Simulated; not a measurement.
# How long does CCSD(T) take for C2H4AlB?

C2H4AlB has 8 atoms, and is taken here as neutral and with spin multiplicity 1. A run at the CCSD(T)/def2-TZVPP level (191 basis functions) took 41 s, on 2 threads of an Arm Neoverse V2. Every run below took under a minute.

Neighbour distances include: Al–C 1.91 to 2.09 Å, Al–B 2.03 Å, B–C 1.40 to 1.50 Å, Al–H 1.57 Å. Single points, computed with an electronic-structure code. Settings: def2-TZVPP (191 functions). Hardware for each run: 2 threads of an Arm Neoverse V2.

| Method | Energy (hartree) | Correlation energy (hartree) | HOMO–LUMO gap (eV) | Wall time | Notes |
| --- | --- | --- | --- | --- | --- |
| PBE-D4 | −345.60403 | – | – | 2.5 s |  |
| r²SCAN-D4 | −345.79491 | – | – | 4.4 s |  |
| B3LYP-D4 | −345.92308 | – | – | 2.8 s |  |
| PBE0-D4 | −345.64045 | – | 5.72 | 3.4 s |  |
| ωB97M-V | −345.81785 | – | – | 9.5 s |  |
| CCSD(T) | −345.19886 | −0.55381 | – | 41 s | 8 frozen orbitals |

At the same numerical settings on the same kind of machine, r²SCAN-D4 took about 1.8 times as long as PBE-D4, ωB97M-V about 3.9 times and CCSD(T) about 16 times.

The CCSD(T) run was launched with `dft run in.yaml --threads 2 --pin off --events-out ev --progress --plain --max-ram 4352MiB`.

Each time is the wall time of a single run on a host shared with other jobs, which makes it rough. The program was a development build of December 2026, and later builds may differ in speed. Unless noted, its times include a search for a lower state from other starts. Results belong to these settings; their convergence is not shown here.
